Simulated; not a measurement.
# Timings for Tl2GeF6: PBE and r²SCAN

The system is a crystal of composition Tl2GeF6. A run at the r²SCAN level (9 atoms, 6×6×6 k mesh) needed 2.6 min, on 1 thread of an Intel Xeon Platinum 8259CL (Cascade Lake). Every run below took under five minutes.

Cell: 9 atoms, space group Fm-3m, edges of 6.216 Å, angles of 60°, 18.87 Å³ per atom. Single points with forces and stress, computed with an electronic-structure code. Settings: no spin polarisation. Hardware for each run: 1 thread of an Intel Xeon Platinum 8259CL (Cascade Lake).

| Method | Basis | k mesh | Gap (eV) | Pressure (GPa) | Largest force (eV/Å) | Wall time | Notes |
| --- | --- | --- | --- | --- | --- | --- | --- |
| PBE | PAW, 420 eV | 4×4×4 | 4.88 | 0.0 | 0.002 | 3.9 s |  |
| r²SCAN | PAW, 500 eV | 6×6×6 | 5.38 | −3.7 | 0.602 | 2.6 min | also bands on a path, DOS, Bader charges, populations and fields on a grid |

No ratio is drawn from the two times, since the runs differ in settings.

The r²SCAN run was launched with `dft run input.yaml --threads 1 --pin off --max-ram 2560MiB --backend cpu --events-out ev --progress --plain --runs-dir out`.

Times are wall-clock times, each measured once on a shared host, where other jobs can slow it. The times of the program are those of a development build of December 2026. Gaps are read on the k mesh, which can miss the band edges. Results belong to these settings; their convergence is not shown here.
